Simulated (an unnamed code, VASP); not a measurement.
# Timings for Si12O24F: PBE, HSE06 and more

The system is a supercell of composition Si12O24F with a charge of +1 per cell. A run at the HSE06 level (37 atoms, 1×1×1 shifted k mesh) finished in 36 s in the unnamed code, on 8 threads of an Intel Xeon 6975P-C (Granite Rapids), building on an earlier run.

Cell: 37 atoms, edges of 7.454, 7.454 and 10.042 Å, angles of 70.3°, 70.3° and 71.4°, 13.00 Å³ per atom. Single points with forces, run with the unnamed code. Settings: a 1×1×1 shifted k mesh; spin-polarised; total moment held. Each one ran with 8 threads of an Intel Xeon 6975P-C (Granite Rapids).

| Method | Basis | Gap (eV) | Largest force (eV/Å) | Net moment (μB) | Wall time | Notes |
| --- | --- | --- | --- | --- | --- | --- |
| PBE | PAW (an earlier set), 550 eV | 0.14 | 0.016 | 2.00 | 4.3 s |  |
| r²SCAN | PAW (an earlier set), 500 eV | 0.16 | 0.471 | 2.00 | 6.4 s |  |
| HSE06 | PAW (an earlier set), 420 eV | 0.55 | 1.628 | 2.00 | 36 s | started from an earlier run; also populations, field gradients and analysis of states |

No ratio to PBE is drawn for r²SCAN or HSE06, since the runs differ in settings. At one k point in this cell, the results of HSE06 may be off.

Cell: 37 atoms, edges of 7.454, 7.454 and 10.042 Å, angles of 70.3°, 70.3° and 71.4°, 13.00 Å³ per atom. Its atoms' positions may differ from those above. Single points with forces and stress, run with VASP 6.6.1. Settings: a 1×1×1 shifted k mesh; no spin polarisation; symmetry off. Each one ran with 1 MPI rank on an Intel Xeon (Emerald Rapids).

| Method | Basis | Largest force (eV/Å) | Notes |
| --- | --- | --- | --- |
| PBE | PAW (F, O, Si), 520 eV | 0.164 |  |
| r²SCAN | PAW (F, O, Si), 580 eV | 0.364 |  |
| HSE06 | PAW (F, O, Si), 520 eV | 0.593 | PRECFOCK = Fast |

The HSE06 (unnamed code) run was launched with `dft run input.yaml --threads 8 --pin off --max-ram 18841MiB --backend cpu --events-out ev --progress --plain --runs-dir out`.

Each time is the wall time of a single run on a host shared with other jobs, which makes it rough. The times of the unnamed code are those of a development build of December 2026. With spin, its times can include a search for a lower state. Gaps lie between the cell's highest filled and lowest empty level on the k mesh. The 1×1×1 mesh is coarse, and a denser one would cost more. Results belong to these settings; their convergence is not shown here.
